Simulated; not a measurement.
# Timings for CH5B2: PBE, CCSD(T) and more

CH5B2 has 8 atoms, and is taken here as neutral and with spin multiplicity 2. A run at the CCSD(T)/def2-TZVPP level (163 basis functions) took 37 s, on 2 threads of an Intel Xeon Platinum 8488C (Sapphire Rapids).

Neighbour distances: B–C 1.55 Å, B–B 1.47 Å, C–H 1.09 Å, B–H 1.31 to 1.42 Å. Single points, run with an electronic-structure code. Settings: def2-TZVPP (163 functions); unrestricted. Hardware for each run: 2 threads of an Intel Xeon Platinum 8488C (Sapphire Rapids).
- PBE-D4: 1.8 s; energy −90.56776 hartree
- r²SCAN-D4: 2.8 s; energy −90.65451 hartree
- B3LYP-D4: 2.0 s; energy −90.72885 hartree
- PBE0-D4: 2.1 s; energy −90.58993 hartree
- ωB97M-V: 5.5 s; energy −90.64580 hartree
- CCSD(T) (3 frozen orbitals): 37 s; energy −90.47379 hartree, correlation energy −0.42720 hartree

No ratio to PBE-D4 is drawn for the higher levels, because of different settings or searches for a lower state.

The CCSD(T) run was launched with `dft run in.yaml --threads 2 --pin off --events-out ev --progress --plain --max-ram 4352MiB`.

Each time is the wall time of a single run on a host shared with other jobs, which makes it rough. The times of the program are those of a development build of December 2026. Unless noted, its times include a search for a lower state from other starts. The results hold for the settings shown, and need not be converged.
